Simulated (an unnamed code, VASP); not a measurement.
# How long does HSE06 take for Al15BN16?

The system is a supercell of composition Al15BN16. A run at the HSE06 level (32 atoms, 1×1×1 shifted k mesh) finished in 11 s in the unnamed code, on 8 threads of an Arm Neoverse V1, building on an earlier run.

Cell: 32 atoms, edges of 6.260, 6.260 and 10.035 Å, angles of 90°, 90° and 120°, 10.64 Å³ per atom. Single points with forces, run with the unnamed code. Settings: a 1×1×1 shifted k mesh; no spin polarisation. Each one ran with 8 threads of an Arm Neoverse V1.

| Method | Basis | Gap (eV) | Largest force (eV/Å) | Wall time | Notes |
| --- | --- | --- | --- | --- | --- |
| LDA | PAW (an earlier set), 420 eV | 5.21 | 0.104 | 1.6 s |  |
| PBE | PAW (an earlier set), 550 eV | 5.27 | 0.018 | 2.0 s |  |
| r²SCAN | PAW (an earlier set), 500 eV | 5.91 | 0.242 | 3.1 s |  |
| HSE06 | PAW (an earlier set), 420 eV | 6.71 | 0.120 | 11 s | started from an earlier run; also populations and analysis of states |

No ratio to PBE is drawn for r²SCAN or HSE06, since the runs differ in settings. The gap is 1.50 eV wider with HSE06 than with LDA.

Another structure of this composition: 32 atoms, edges of 7.566 Å, angles of 109.5°, 10.42 Å³ per atom. Single points with forces and stress, run with VASP 6.6.1. Settings: plane waves to 520 eV with PAW (Al, B, N); a 2×2×2 k mesh; no spin polarisation. Each run used one NVIDIA H100 GPU and 1 MPI rank on an AMD EPYC 7R13 (Zen 3).

| Method | Gap (eV) | Pressure (GPa) | Largest force (eV/Å) | Notes |
| --- | --- | --- | --- | --- |
| LDA | 3.15 | −9.2 | 0.016 |  |
| HSE06 | 4.46 | −7.0 | 0.117 | PRECFOCK = Fast |

The gap is 1.31 eV wider with HSE06 than with LDA.

The HSE06 (unnamed code) run was launched with `dft run input.yaml --threads 8 --pin off --max-ram 18841MiB --backend cpu --events-out ev --progress --plain --runs-dir out`.

Times are wall-clock times, each measured once on a host shared with other jobs, which makes it rough. The unnamed code was a development build of December 2026, and later builds may differ in speed. Gaps lie between the cell's highest filled and lowest empty level on the k mesh. The 1×1×1 mesh is coarse, and a denser one would cost more. Results belong to these settings; their convergence is not shown here.
